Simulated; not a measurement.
# How long does r²SCAN take for BaAu3?

The system is a crystal of composition BaAu3. A run at the r²SCAN level (4 atoms, 8×8×8 k mesh) finished in 19 s, on 2 threads of an Arm Neoverse V1. Every run below took under a minute.

Cell: 4 atoms, space group Pm-3m, edges of 4.657 Å, angles of 90°, 25.24 Å³ per atom. Single points with forces, stress and populations, computed with an electronic-structure code. Settings: an 8×8×8 k mesh; no spin polarisation. Each one ran with 2 threads of an Arm Neoverse V1.
- LDA (plane waves to 420 eV with PAW): 7.5 s; no gap, pressure −6.7 GPa
- PBEsol (plane waves to 420 eV with PAW): 7.5 s; no gap, pressure −4.4 GPa
- r²SCAN (plane waves to 500 eV with PAW; also fields on a grid): 19 s; no gap, pressure −1.0 GPa

No ratio to LDA is drawn for r²SCAN, since the runs differ in settings.

Starting cell: 4 atoms, space group Pm-3m, edges of 4.422 Å, angles of 90°, 21.62 Å³ per atom. Relaxation of cell and atoms, computed with an electronic-structure code. Settings: plane waves to 500 eV with PAW; a 4×4×4 k mesh; no spin polarisation. r²SCAN took 14 s on 1 thread of a virtual AMD Turin (Zen 5). Result: relaxed volume 24.93 Å³/atom, no gap.

The r²SCAN (single point) run was launched with `dft run input.yaml --threads 2 --pin off --max-ram 2662MiB --backend cpu --events-out ev --progress --plain --runs-dir out`.

Times are wall-clock times, each measured once on a host shared with other jobs, which makes it rough. The times of the program are those of a development build of December 2026. Results belong to these settings; their convergence is not shown here.
